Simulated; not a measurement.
What LDA and CCSD(T) cost for CH6N2O2W

CH6N2O2W (SMILES C[O][W](=[NH])(=[NH])[OH]) has 12 atoms, and is taken here as neutral and with spin multiplicity 1. A run at the CCSD(T)/def2-TZVPP level (295 basis functions) needed 8.5 s, on one NVIDIA H100 GPU and 2 threads of an AMD EPYC 7R13 (Zen 3). Every run below took under a minute.

Neighbour distances include: W–O 1.88 to 1.91 Å, W–N 1.75 Å, C–O 1.40 Å, O–H 0.96 Å. Single points, computed with an electronic-structure code. Settings: def2-TZVPP (295 functions); core potential.

Method     Energy (hartree)  Correlation energy (hartree)  HOMO–LUMO gap (eV)  Dipole (D)  Wall time  Hardware                                            Notes
LDA        −366.60090        –                             4.65                –           1.5 s      4 threads, Arm Neoverse V2
BLYP-D4    −368.98421        –                             4.65                –           2.5 s      4 threads, Arm Neoverse V2
B97M-V     −368.96752        –                             5.20                –           14 s       4 threads, Arm Neoverse V2
r²SCAN-D4  −368.92275        –                             5.09                0.92        6.0 s      4 threads, Arm Neoverse V2                          also forces
HSE06-D4   −368.67259        –                             6.08                –           4.1 s      4 threads, Arm Neoverse V2
PBE0-D4    −368.68792        –                             6.86                –           3.8 s      4 threads, Arm Neoverse V2
ωB97X-V    −368.88641        –                             11.36               –           11 s       4 threads, Arm Neoverse V2
PBE-QIDH   −368.54109        –                             –                   –           8.0 s      4 threads, Arm Neoverse V2                          5 frozen orbitals
MP2        −368.18471        −1.58934                      –                   –           4.7 s      4 threads, Arm Neoverse V2                          5 frozen orbitals
RPA@PBE    −368.83902        −2.33787                      –                   –           9.0 s      4 threads, Arm Neoverse V2                          5 frozen orbitals
CCSD(T)    −368.22697        −1.63161                      –                   –           8.5 s      1 × NVIDIA H100 + 2 threads, AMD EPYC 7R13 (Zen 3)  5 frozen orbitals

On like hardware and at like settings, PBE-QIDH took about 5.3 times as long as LDA, MP2 about 3.1 times and RPA@PBE about 6.0 times. No ratio to LDA is drawn for r²SCAN-D4 or CCSD(T), since the runs differ in hardware or settings. MP2 gives 97 % of the correlation energy of CCSD(T).

The CCSD(T) run was launched with:
    dft run in.yaml --threads 2 --pin off --events-out ev --progress --plain --max-ram 22528MiB --backend cuda --devices 0, --max-vram 18GiB

Each time is the wall time of a single run on a shared host, where other jobs can slow it. Other jobs may have used the GPU too. The program was a development build of December 2026, and later builds may differ in speed. Unless noted, its times include a search for a lower state from other starts. The results hold for the settings shown, and need not be converged.
